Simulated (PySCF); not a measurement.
Ga4P4: results and run times by method

Ga4P4 has 8 atoms, and is taken here as neutral and with spin multiplicity 1. An NMR calculation at the PBE0/pcSseg-1 level (260 basis functions) finished in 1.8 min in PySCF, on 1 thread of an Arm Neoverse V2. Every run below took under five minutes.

Neighbour distances: Ga–P 2.49 to 2.82 Å, P–P 2.11 to 2.14 Å. NMR calculations, run with PySCF 2.14.0 (with in-house routines). Settings: density fitting. Hardware for each run: 1 thread of an Arm Neoverse V2.

Method    Basis                     HOMO–LUMO gap (eV)  Wall time  Notes
PBE0      pcSseg-1 (260 functions)  2.48                1.8 min    also field gradients and a triplet excitation
mPW1PW91  pcSseg-0 (152 functions)  2.39                38 s

No ratio is drawn from the two times, since the runs differ in settings.

Times are wall-clock times, each measured once on a host shared with other jobs, which makes it rough. Results belong to these settings; their convergence is not shown here.
